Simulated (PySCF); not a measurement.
# Timings for C4H12BP: PBE0 and B3LYP

C4H12BP (SMILES [BH3-][P+](C)(C)C=C) has 18 atoms, and is taken here as neutral and with spin multiplicity 1. A TDDFT calculation at the B3LYP/def2-SVPD level (220 basis functions) needed 55 s in PySCF, on 1 thread of an Arm Neoverse N1. Every run below took under a minute.

Neighbour distances include: C–P 1.78 to 1.93 Å, B–P 1.86 Å, C–C 1.34 Å, C–H 1.05 to 1.17 Å. TDDFT calculation with polarisability, computed with PySCF 2.14.0 (with in-house routines). Settings: def2-SVPD (220 functions); density fitting. B3LYP (5 singlets and 2 triplets) took 55 s on 1 thread of an Arm Neoverse N1. Result: lowest singlet excitation 5.45 eV, HOMO–LUMO gap 6.34 eV.

The geometry is the same as above. NMR calculation with field gradients, computed with PySCF 2.14.0 (with in-house routines). Settings: pcSseg-1 (169 functions); density fitting. PBE0 took 38 s on 1 thread of an Arm Neoverse N1. Result: mean C shielding 97.2 ppm, mean H shielding 29.17 ppm, HOMO–LUMO gap 6.83 eV.

Times are wall-clock times, each measured once on a shared host, where other jobs can slow it. The results hold for the settings shown, and need not be converged.
